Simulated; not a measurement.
How long does CCSD(T) take for AlSi2H5?

AlSi2H5 (SMILES [Al][SiH2][SiH3]) has 8 atoms, and is taken here as neutral and with spin multiplicity 1. A run at the CCSD(T)/def2-TZVP level (141 basis functions) took 23 s, on 1 thread of an Intel Xeon at 2.5 GHz (Skylake/Cascade Lake). Every run below took under a minute.

Neighbour distances: Si–Si 2.36 Å, Al–Si 2.59 Å, Si–H 1.49 to 1.50 Å. Single points, run with an electronic-structure code. Each run used 1 thread of an Intel Xeon at 2.5 GHz (Skylake/Cascade Lake).

Method   Basis                       Energy (hartree)  Correlation energy (hartree)  HOMO–LUMO gap (eV)  Dipole (D)  Wall time  Notes
PBE0     def2-TZVPD (174 functions)  −824.03182        –                             3.37                1.45        15 s       also forces
CCSD(T)  def2-TZVP (141 functions)   −823.04068        −0.36567                      –                   –           23 s       15 frozen orbitals

No cost ratio is given, since the runs differ in settings.

The CCSD(T)/def2-TZVP run was launched with:
    dft run input.yaml --threads 1 --pin off --max-ram 2610MiB --events-out events.jsonl --progress --plain --runs-dir runs

Each time is the wall time of a single run on a shared host, where other jobs can slow it. The times of the program are those of a development build of December 2026. Unless noted, its times include a search for a lower state from other starts. The results hold for the settings shown, and need not be converged.
